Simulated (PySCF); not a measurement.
# ReOCl3 at 4 levels of theory: results, times and hardware

ReOCl3 has 5 atoms, and is taken here with a charge of +2 and with spin multiplicity 1. A run at the B3LYP level (100 basis functions) finished in 4.3 s in PySCF, on 2 threads of an Arm Neoverse V1, building on an earlier run. Every run below took under ten seconds.

Neighbour distances: Re–Cl 2.14 Å, Re–O 1.64 Å. Single points with forces, run with PySCF 2.14.0. Settings: Re def2-SVP with ECP60, O def2-SVP, Cl def2-SVP (100 functions); density fitting; started from an earlier run. Each run used 2 threads of an Arm Neoverse V1.
- revPBE: 4.9 s; energy −1532.73052 hartree, HOMO–LUMO gap 3.17 eV
- M06-L: 5.8 s; energy −1532.94341 hartree, HOMO–LUMO gap 3.39 eV
- B3LYP: 4.3 s; energy −1532.94451 hartree, HOMO–LUMO gap 4.50 eV
- TPSSh: 5.5 s; energy −1532.92793 hartree, HOMO–LUMO gap 3.94 eV

No ratio to revPBE is drawn for M06-L, B3LYP or TPSSh, because of a start from an earlier run.

The B3LYP run was launched with `OMP_NUM_THREADS=2 python run.py`.

Times are wall-clock times, each measured once on a shared host, where other jobs can slow it. Results belong to these settings; their convergence is not shown here.
